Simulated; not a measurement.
# V4Ir: results and run times by method

The system is a crystal of composition V4Ir. A run at the r²SCAN-D3(BJ)+U+SOC level (5 atoms, 8×8×8 k mesh) needed 15 min, on 2 threads of an Intel Xeon Platinum 8488C (Sapphire Rapids).

Cell: 5 atoms, space group Fmmm, edges of 10.540, 10.416 and 2.674 Å, angles of 85.3°, 80° and 14.6°, 13.74 Å³ per atom. Single points with forces and stress, run with an electronic-structure code.
- PBE (plane waves to 420 eV with PAW; 11×11×11 mesh; spin-polarised): 77 s on 2 threads of an Arm Neoverse V1; no gap, pressure −0.9 GPa, largest force 0.079 eV/Å
- r²SCAN-D3(BJ)+U+SOC (plane waves to 500 eV with fully relativistic PAW; 8×8×8 mesh; U = 1 eV on Ir, 4.5 eV on V; noncollinear spin; also DOS): 15 min on 2 threads of an Intel Xeon Platinum 8488C (Sapphire Rapids); no gap, pressure 37.7 GPa, largest force 1.434 eV/Å

No cost ratio is given, since the runs differ in hardware and settings.

The r²SCAN-D3(BJ)+U+SOC run was launched with `dft run input.yaml --threads 2 --pin off --max-ram 5632MiB --backend cpu --events-out ev --progress --plain --runs-dir out`.

Each time is the wall time of a single run on a shared host, where other jobs can slow it. The times of the program are those of a development build of December 2026. With spin, its times can include a search for a lower state. Some runs may not have reached the lowest state. The results hold for the settings shown, and need not be converged.
